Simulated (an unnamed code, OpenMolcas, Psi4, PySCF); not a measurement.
Timings for CH4NSi: PBE, CCSD(T) and more

CH4NSi (SMILES [NH]C=[SiH2]) has 7 atoms, and is taken here as neutral and with spin multiplicity 2. A run at the CCSD(T)/def2-TZVPP level (160 basis functions) took 70 s in the unnamed code, on 2 threads of an Arm Neoverse V1.

Neighbour distances include: Si–C 1.86 Å, C–N 1.28 Å, Si–H 1.48 to 1.49 Å, N–H 1.02 Å. Single points, computed with the unnamed code. Settings: def2-TZVPP (160 functions); unrestricted. Each one ran with 2 threads of an Arm Neoverse V1.

Method     Energy (hartree)  Correlation energy (hartree)  Wall time  Notes
PBE-D4     −384.45427        –                             2.8 s
r²SCAN-D4  −384.63790        –                             6.5 s
B3LYP-D4   −384.75189        –                             3.9 s
PBE0-D4    −384.48512        –                             4.3 s
ωB97M-V    −384.64979        –                             13 s
CCSD(T)    −384.07426        −0.51707                      70 s       7 frozen orbitals

No ratio to PBE-D4 is drawn for the higher levels, because of different settings or searches for a lower state. ⟨S²⟩ of the unrestricted determinant reaches 0.91, against 0.75 for a pure spin state.

Another geometry was used too. Neighbour distances include: Si–C 1.83 Å, C–N 1.29 Å, Si–H 1.45 Å, N–H 1.02 Å. Single points with forces, run with Psi4 1.11. Settings: unrestricted. Each run used 1 thread of an Intel Xeon Platinum 8488C (Sapphire Rapids).

Method  Basis                      Energy (hartree)  Dipole (D)
PBE     def2-SVPD (96 functions)   −384.24551        1.56
TPSS    def2-SVPD (96 functions)   −384.55781        1.57
B3LYP   def2-TZVP (123 functions)  −384.73845        1.65

No ratio to PBE/def2-SVPD is drawn for TPSS/def2-SVPD or B3LYP/def2-TZVP, since the runs differ in settings.

The geometry is the same as just above. Single point with forces, computed with PySCF 2.14.0. Settings: 6-31G (39 functions); unrestricted; MP2 (7 frozen orbitals). Result: energy −383.62457 hartree, correlation energy −0.22330 hartree.

⟨S²⟩ of the unrestricted determinant reaches 0.98, against 0.75 for a pure spin state.

The geometry is the same as just above. Single points with forces, run with OpenMolcas 26.06. Settings: 6-31G* (54 functions); unrestricted. Hardware for each run: 1 thread of an Arm Neoverse V2.

Method  Energy (hartree)  Dipole (D)
PBE     −384.36961        1.59
B3LYP   −384.66232        1.66

At the same numerical settings on the same kind of machine, B3LYP took about as long as PBE.

The CCSD(T)/def2-TZVPP run was launched with:
    dft run in.yaml --threads 2 --pin off --events-out ev --progress --plain --max-ram 4352MiB

Times are wall-clock times, each measured once on a host shared with other jobs, which makes it rough. The times of the unnamed code are those of a development build of December 2026. Unless noted, its times include a search for a lower state from other starts. The results hold for the settings shown, and need not be converged.
